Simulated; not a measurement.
# Timings for C6H5F3Ti: LDA, CCSD(T) and more

C6H5F3Ti (SMILES [F][Ti]([F])([F])[c]1ccccc1) has 15 atoms, and is taken here as neutral and with spin multiplicity 1. A run at the CCSD(T)/def2-TZVPP level (413 basis functions) needed 64 s, on one NVIDIA H100 GPU and 4 threads of an AMD EPYC 7R13 (Zen 3). Every run below took under five minutes.

Neighbour distances: Ti–F 1.75 Å, Ti–C 2.03 Å, C–C 1.39 to 1.40 Å, C–H 1.08 to 1.09 Å. Single points, run with an electronic-structure code. Hardware for each run: one NVIDIA H100 GPU and 4 threads of an AMD EPYC 7R13 (Zen 3).

| Method | Basis | Energy (hartree) | Correlation energy (hartree) | HOMO–LUMO gap (eV) | Dipole (D) | Wall time | Notes |
| --- | --- | --- | --- | --- | --- | --- | --- |
| LDA | def2-TZVPP (413 functions) | −1375.05229 | – | 3.17 | – | 8.0 s |  |
| BLYP-D4 | def2-TZVPP (413 functions) | −1381.06224 | – | 3.15 | – | 6.0 s |  |
| B97M-V | def2-TZVPP (413 functions) | −1380.79411 | – | 3.50 | – | 11 s |  |
| r²SCAN-D4 | def2-TZVPP (413 functions) | −1380.82712 | – | 3.50 | 2.72 | 7.5 s | also forces |
| CAM-B3LYP-D4 | def2-TZVPP (413 functions) | −1380.93780 | – | 7.43 | – | 8.5 s |  |
| HSE06-D4 | def2-TZVPP (413 functions) | −1380.30135 | – | 4.39 | – | 8.5 s |  |
| PBE0-D4 | def2-TZVPP (413 functions) | −1380.33526 | – | 5.16 | – | 5.5 s |  |
| PBE0-DH | def2-TZVPP (413 functions) | −1380.28478 | – | – | – | 14 s | 14 frozen orbitals |
| MP2 | def2-QZVPP (756 functions) | −1379.59121 | −2.28461 | – | – | 13 s | 14 frozen orbitals |
| RPA@PBE | def2-TZVPP (413 functions) | −1380.36028 | −3.25798 | – | – | 8.0 s | 14 frozen orbitals |
| CCSD(T) | def2-TZVPP (413 functions) | −1379.50098 | −2.23246 | – | – | 64 s | 14 frozen orbitals |

No ratio to LDA/def2-TZVPP is drawn for the higher levels, because of different settings or a GPU on a shared host.

The CCSD(T)/def2-TZVPP run was launched with `dft run in.yaml --threads 4 --pin off --events-out ev --progress --plain --max-ram 66560MiB --backend cuda --devices 0, --max-vram 37GiB`.

Each time is the wall time of a single run on a shared host, where other jobs can slow it. Other jobs may have used the GPU too. The program was a development build of December 2026, and later builds may differ in speed. Unless noted, its times include a search for a lower state from other starts. Results belong to these settings; their convergence is not shown here.
